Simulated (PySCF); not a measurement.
# How long does PBE0 take for C4H9Ga?

C4H9Ga (SMILES C=C[CH2][GaH][CH3]) has 14 atoms, and is taken here as neutral and with spin multiplicity 1. A TDDFT calculation at the PBE0/def2-SVPD level (190 basis functions) finished in 23 s in PySCF, on 1 thread of an Arm Neoverse V2.

Neighbour distances: Ga–C 2.04 to 2.06 Å, C–C 1.32 to 1.49 Å, Ga–H 1.60 Å, C–H 1.08 to 1.10 Å. TDDFT calculation with polarisability, computed with PySCF 2.14.0 (with in-house routines). Settings: def2-SVPD (190 functions); density fitting. PBE0 (6 singlets and 2 triplets) took 23 s on 1 thread of an Arm Neoverse V2. Result: lowest singlet excitation 4.28 eV, HOMO–LUMO gap 5.43 eV.

Another geometry was used too. Neighbour distances: Ga–C 2.04 to 2.07 Å, C–C 1.33 to 1.48 Å, Ga–H 1.60 Å, C–H 1.08 to 1.10 Å. Single point, computed with PySCF 2.14.0 (with in-house routines). Settings: def2-TZVP (226 functions); density fitting. TPSS took 32 s on 1 thread of an Arm Neoverse V1. Result: energy −2082.73927 hartree, HOMO–LUMO gap 3.51 eV, dipole 1.14 D.

Each time is the wall time of a single run on a shared host, where other jobs can slow it. Results belong to these settings; their convergence is not shown here.
